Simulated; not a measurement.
# CH6NSi at 6 levels of theory: results, times and hardware

CH6NSi (SMILES C[SiH]=[NH2+]) has 9 atoms, and is taken here with a charge of +1 and with spin multiplicity 1. A run at the CCSD(T)/def2-TZVPP level (188 basis functions) needed 24 s, on 2 threads of an Arm Neoverse V2.

Neighbour distances include: Si–N 1.64 Å, Si–C 1.81 Å, Si–H 1.47 Å, N–H 1.01 Å. Single points, run with an electronic-structure code. Settings: def2-TZVPP (188 functions). Hardware for each run: 2 threads of an Arm Neoverse V2.
- PBE-D4: 1.4 s; energy −385.49848 hartree
- r²SCAN-D4: 2.9 s; energy −385.68931 hartree
- B3LYP-D4: 1.9 s; energy −385.80781 hartree
- PBE0-D4: 1.8 s; energy −385.53798 hartree, HOMO–LUMO gap 7.53 eV
- ωB97M-V: 6.0 s; energy −385.70077 hartree
- CCSD(T) (7 frozen orbitals): 24 s; energy −385.12868 hartree, correlation energy −0.54497 hartree

At the same numerical settings on the same kind of machine, r²SCAN-D4 took about 2.0 times as long as PBE-D4, ωB97M-V about 4.3 times and CCSD(T) about 17 times.

The CCSD(T) run was launched with `dft run in.yaml --threads 2 --pin off --events-out ev --progress --plain --max-ram 4352MiB`.

Each time is the wall time of a single run on a shared host, where other jobs can slow it. The program was a development build of December 2026, and later builds may differ in speed. Unless noted, its times include a search for a lower state from other starts. The results hold for the settings shown, and need not be converged.
